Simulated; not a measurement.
# Li8Ba8AgF24: results and run times by method

The system is a supercell of composition Li8Ba8AgF24. A run at the HSE06 level (41 atoms, 1×1×1 shifted k mesh) took 1.8 min, on 8 threads of an Intel Xeon Platinum 8488C (Sapphire Rapids).

Cell: 41 atoms, edges of 7.917 Å, angles of 90°, 12.10 Å³ per atom. Single point with forces, populations and analysis of states, run with an electronic-structure code. Settings: plane waves to 420 eV with PAW; a 1×1×1 shifted k mesh; spin-polarised; symmetry off. HSE06 took 1.8 min on 8 threads of an Intel Xeon Platinum 8488C (Sapphire Rapids). Result: gap 1.66 eV, largest force 0.125 eV/Å, net moment 1.00 μB.

Starting cell: 41 atoms, edges of 7.917 Å, angles of 90°, 12.10 Å³ per atom. Its atoms' positions may differ from those above. Relaxation of the atoms, run with an electronic-structure code. Further output: populations. Settings: plane waves to 420 eV with PAW; a 1×1×1 shifted k mesh; spin-polarised; symmetry off. PBEsol took 90 s on 8 threads of an Intel Xeon Platinum 8259CL (Cascade Lake). Result: gap 0.54 eV, net moment 1.00 μB.

The HSE06 run was launched with `dft run in.yaml --threads 8 --pin off --max-ram 13300MiB --runs-dir r --events-out ev --progress --plain`.

Each time is the wall time of a single run on a host shared with other jobs, which makes it rough. The program was a development build of December 2026, and later builds may differ in speed. With spin, its times can include a search for a lower state. Gaps lie between the cell's highest filled and lowest empty level on the k mesh. The 1×1×1 mesh is coarse, and a denser one would cost more. The results hold for the settings shown, and need not be converged.
